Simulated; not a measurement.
# How long does CCSD(T) take for C3H7GeN3?

C3H7GeN3 (SMILES Cc1nc[n]([GeH3])n1) has 14 atoms, and is taken here as neutral and with spin multiplicity 1. A run at the CCSD(T)/def2-SVP level (151 basis functions) finished in 45 s, on 4 threads of an Arm Neoverse V1. Every run below took under a minute.

Neighbour distances include: Ge–N 1.87 Å, N–N 1.35 Å, C–N 1.31 to 1.36 Å, C–C 1.49 Å. Single points, run with an electronic-structure code. Each run used 4 threads of an Arm Neoverse V1.

| Method | Basis | Energy (hartree) | Correlation energy (hartree) | HOMO–LUMO gap (eV) | Dipole (D) | Wall time | Notes |
| --- | --- | --- | --- | --- | --- | --- | --- |
| PBE0 | def2-SVPD (214 functions) | −2358.75082 | – | 7.32 | 2.86 | 6.9 s | also forces |
| MP2 | def2-TZVPP (332 functions) | −2357.83957 | −1.34674 | – | – | 11 s | 15 frozen orbitals |
| CCSD(T) | def2-SVP (151 functions) | −2357.11064 | −1.20070 | – | – | 45 s | 15 frozen orbitals |

No ratio to PBE0/def2-SVPD is drawn for MP2/def2-TZVPP or CCSD(T)/def2-SVP, since the runs differ in settings.

Another geometry was used too. Neighbour distances include: Ge–N 1.84 Å, N–N 1.35 Å, C–N 1.31 to 1.36 Å, C–C 1.48 Å. Single point, computed with an electronic-structure code. Settings: def2-SVP (151 functions); no search from other starts. r²SCAN-D4 took 2.4 s on 4 threads of an Arm Neoverse V1. Result: energy −2359.14989 hartree.

The CCSD(T)/def2-SVP run was launched with `dft run input.yaml --threads 4 --pin off --max-ram 7830MiB --events-out events.jsonl --progress --plain --runs-dir runs`.

Each time is the wall time of a single run on a shared host, where other jobs can slow it. The program was a development build of December 2026, and later builds may differ in speed. Unless noted, its times include a search for a lower state from other starts. Results belong to these settings; their convergence is not shown here.
